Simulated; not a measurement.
CaTa7O19: results and run times by method

The system is a supercell of composition CaTa7O19 with a charge of +1 per cell. A run at the HSE06 level (27 atoms, 1×1×1 shifted k mesh) took 29 s, on 8 threads of an AMD EPYC 7R43 (Zen 3), building on an earlier run. Every run below took under a minute.

Cell: 27 atoms, edges of 12.505, 6.727 and 13.272 Å, angles of 68.6°, 30.1° and 81.3°, 18.07 Å³ per atom. Single points with forces, computed with an electronic-structure code. Settings: a 1×1×1 shifted k mesh; no spin polarisation. Each run used 8 threads of an AMD EPYC 7R43 (Zen 3).

Method  Basis                         Gap (eV)  Largest force (eV/Å)  Wall time  Notes
PBEsol  PAW (an earlier set), 550 eV  3.05      0.022                 6.5 s
r²SCAN  PAW (an earlier set), 500 eV  3.56      0.238                 7.7 s
HSE06   PAW (an earlier set), 420 eV  4.76      0.555                 29 s       started from an earlier run; also populations and analysis of states

No ratio to PBEsol is drawn for r²SCAN or HSE06, since the runs differ in settings.

The HSE06 run was launched with:
    dft run input.yaml --threads 8 --pin off --max-ram 19783MiB --backend cpu --events-out ev --progress --plain --runs-dir out

Each time is the wall time of a single run on a shared host, where other jobs can slow it. The program was a development build of December 2026, and later builds may differ in speed. Gaps lie between the cell's highest filled and lowest empty level on the k mesh. The 1×1×1 mesh is coarse, and a denser one would cost more. Results belong to these settings; their convergence is not shown here.
